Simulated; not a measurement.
# The cost of calculations on GaGeH2

GaGeH2 has 4 atoms, and is taken here with a charge of +1 and with spin multiplicity 3, which need not be its ground state. A run at the CCSDT(Q)/cc-pVDZ level (64 basis functions) took 16 s, on 1 thread of an Intel Xeon Platinum 8488C (Sapphire Rapids). Every run below took under a minute.

Neighbour distances: Ga–Ge 2.34 Å, Ge–H 1.69 Å, Ga–H 1.58 Å. Single points, run with an electronic-structure code. Each run used 1 thread of an Intel Xeon Platinum 8488C (Sapphire Rapids).

| Method | Basis | Energy (hartree) | Correlation energy (hartree) | Wall time | Notes |
| --- | --- | --- | --- | --- | --- |
| PBE | cc-pVDZ (64 functions) | −4002.01888 | – | 2.7 s | unrestricted |
| r²SCAN | cc-pVDZ (64 functions) | −4002.59876 | – | 6.5 s | unrestricted |
| HF | cc-pVDZ (64 functions) | −3999.38169 | – | 2.4 s | unrestricted |
| B3LYP | cc-pVDZ (64 functions) | −4002.72253 | – | 3.1 s | unrestricted |
| PBE0 | cc-pVDZ (64 functions) | −4002.10899 | – | 3.3 s | unrestricted |
| ωB97M-V | cc-pVDZ (64 functions) | −4002.39662 | – | 12 s | unrestricted |
| B2PLYP | cc-pVDZ (64 functions) | −4001.78611 | – | 3.5 s | 28 frozen orbitals; unrestricted |
| MP2 | 6-31G* (74 functions) | −3998.97176 | −0.10508 | 3.3 s | 28 frozen orbitals; restricted open-shell |
| RPA@PBE | cc-pVDZ (64 functions) | −3999.58986 | −0.25137 | 3.5 s | 28 frozen orbitals; unrestricted |
| CCSD(T) | cc-pVDZ (64 functions) | −3999.52680 | −0.14511 | 6.0 s | 28 frozen orbitals; unrestricted |
| CCSDT(Q) | cc-pVDZ (64 functions) | −3999.52849 | −0.14680 | 16 s | 28 frozen orbitals; unrestricted |

No ratio to PBE/cc-pVDZ is drawn for the higher levels, because of different settings or searches for a lower state. CCSDT(Q)/cc-pVDZ lies 1.69 millihartree below CCSD(T)/cc-pVDZ.

The CCSDT(Q)/cc-pVDZ run was launched with `dft run in.yaml --threads 1 --pin off --events-out ev --progress --plain --max-ram 2393MiB`.

Times are wall-clock times, each measured once on a host shared with other jobs, which makes it rough. The program was a development build of December 2026, and later builds may differ in speed. Unless noted, its times include a search for a lower state from other starts. The results hold for the settings shown, and need not be converged.
